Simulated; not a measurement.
# What PBE and CCSD(T) cost for BHBrCl3

BHBrCl3 has 6 atoms, and is taken here as neutral and with spin multiplicity 1. A run at the CCSD(T)/def2-TZVPP level (219 basis functions) took 20 s, on 8 threads of an AMD EPYC 9R45 (Zen 5). Every run below took under a minute.

Neighbour distances: B–Br 2.20 Å, B–Cl 1.76 to 1.99 Å, Br–H 1.70 Å, Cl–H 1.55 Å. The geometry comes from a search for a transition state. Single points, computed with an electronic-structure code. Each run used 8 threads of an AMD EPYC 9R45 (Zen 5).

| Method | Basis | Energy (hartree) | Correlation energy (hartree) | HOMO–LUMO gap (eV) | Wall time | Notes |
| --- | --- | --- | --- | --- | --- | --- |
| BLYP-D4 | def2-TZVPP (219 functions) | −3980.36151 | – | – | 0.55 s |  |
| PBE-D4 | def2-TZVPP (219 functions) | −3979.37037 | – | – | 0.50 s |  |
| B97M-V | def2-TZVPP (219 functions) | −3979.53280 | – | – | 1.4 s |  |
| r²SCAN-D4 | def2-TZVPP (219 functions) | −3980.22905 | – | – | 0.90 s |  |
| HF | STO-3G (51 functions) | −3933.40874 | – | – | 0.10 s |  |
| B3LYP-D4 | def2-TZVPP (219 functions) | −3980.42614 | – | – | 0.75 s |  |
| PBE0-D4 | def2-TZVPP (219 functions) | −3979.56801 | – | 7.17 | 0.85 s |  |
| ωB97M-V | def2-TZVPP (219 functions) | −3980.12039 | – | – | 1.8 s |  |
| PBE-QIDH | def2-TZVPP (219 functions) | −3978.99668 | – | – | 1.2 s | 25 frozen orbitals |
| MP2 | def2-QZVPP (386 functions) | −3977.74176 | −1.37472 | – | 3.6 s | 25 frozen orbitals |
| RPA@PBE | def2-TZVPP (219 functions) | −3977.76687 | −1.55225 | – | 1.1 s | 25 frozen orbitals |
| CCSD(T) | def2-TZVPP (219 functions) | −3977.35701 | −1.07792 | – | 20 s | 25 frozen orbitals |

At the same numerical settings on the same kind of machine, PBE-QIDH/def2-TZVPP took about 0.89 times as long as B97M-V/def2-TZVPP, RPA@PBE/def2-TZVPP about 0.75 times and CCSD(T)/def2-TZVPP about 14 times. A ratio under one can come from fewer iterations or a quieter host. No ratio to B97M-V/def2-TZVPP is drawn for B3LYP-D4/def2-TZVPP, PBE0-D4/def2-TZVPP or MP2/def2-QZVPP, because of different settings or a very short run.

The CCSD(T)/def2-TZVPP run was launched with `dft run in.yaml --threads 8 --pin off --events-out ev --progress --plain --max-ram 19148MiB`.

Times are wall-clock times, each measured once on a shared host, where other jobs can slow it. The times of the program are those of a development build of December 2026. Unless noted, its times include a search for a lower state from other starts. The results hold for the settings shown, and need not be converged.
